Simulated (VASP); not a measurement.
# How long does r²SCAN take for Ca6Ag5As6?

The system is a supercell of composition Ca6Ag5As6. A run at the r²SCAN level (17 atoms, 2×2×1 k mesh) finished in 5.9 min in VASP, with 1 MPI rank on an Intel Xeon Platinum 8488C (Sapphire Rapids).

Cell: 17 atoms, edges of 7.318, 7.318 and 8.675 Å, angles of 90°, 90° and 120°, 23.67 Å³ per atom. Single point with forces and stress, computed with VASP 6.6.1. Settings: plane waves to 520 eV with PAW (Ag, As, Ca_sv); a 2×2×2 k mesh; no spin polarisation. PBE took 9.7 min with 1 MPI rank on an Intel Xeon 6975P-C (Granite Rapids). Result: no gap, pressure −1.2 GPa, largest force 0.035 eV/Å.

Another structure of this composition: 17 atoms, edges of 7.275, 7.275 and 8.664 Å, angles of 90°, 90° and 120°, 23.36 Å³ per atom. Single point with forces and stress, computed with VASP 6.6.1. Settings: plane waves to 440 eV with PAW (Ag, As, Ca_sv); a 2×2×1 k mesh; no spin polarisation. r²SCAN took 5.9 min with 1 MPI rank on an Intel Xeon Platinum 8488C (Sapphire Rapids). Result: no gap, pressure −0.7 GPa, largest force 1.999 eV/Å.

The forces show that the atoms are well away from equilibrium. The time of r²SCAN includes a first step with PBE, which took 1.8 min.

Each step of the r²SCAN run was launched with `mpirun -np 1 vasp_std > vasp.out`.

Times are wall-clock times, each measured once on a host shared with other jobs, which makes it rough. The 2×2×1 and 2×2×2 meshes are coarse, and a denser one would cost more. Results belong to these settings; their convergence is not shown here.
